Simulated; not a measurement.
# TiGa6 at 2 levels of theory: results, times and hardware

The system is a crystal of composition TiGa6. A run at the r²SCAN level (7 atoms, 6×6×8 k mesh) needed 39 s, on 1 thread of an Intel Xeon at 2.7 GHz.

Cell: 7 atoms, space group P4/mmm, edges of 5.602, 5.602 and 3.940 Å, angles of 90°, 17.66 Å³ per atom. Single points with forces and stress, computed with an electronic-structure code. Settings: a 6×6×8 k mesh; no spin polarisation. Each one ran with 1 thread of an Intel Xeon at 2.7 GHz.

| Method | Basis | Gap (eV) | Pressure (GPa) | Wall time | Notes |
| --- | --- | --- | --- | --- | --- |
| PBE | PAW, 420 eV | none | 0.0 | 1.8 min | also bands on a path, DOS, Bader charges, populations and fields on a grid |
| r²SCAN | PAW, 500 eV | none | −3.3 | 39 s |  |

No ratio is drawn from the two times, since the runs differ in settings.

The r²SCAN run was launched with `dft run input.yaml --threads 1 --pin off --max-ram 2560MiB --backend cpu --events-out ev --progress --plain --runs-dir out`.

Times are wall-clock times, each measured once on a host shared with other jobs, which makes it rough. The times of the program are those of a development build of December 2026. Results belong to these settings; their convergence is not shown here.
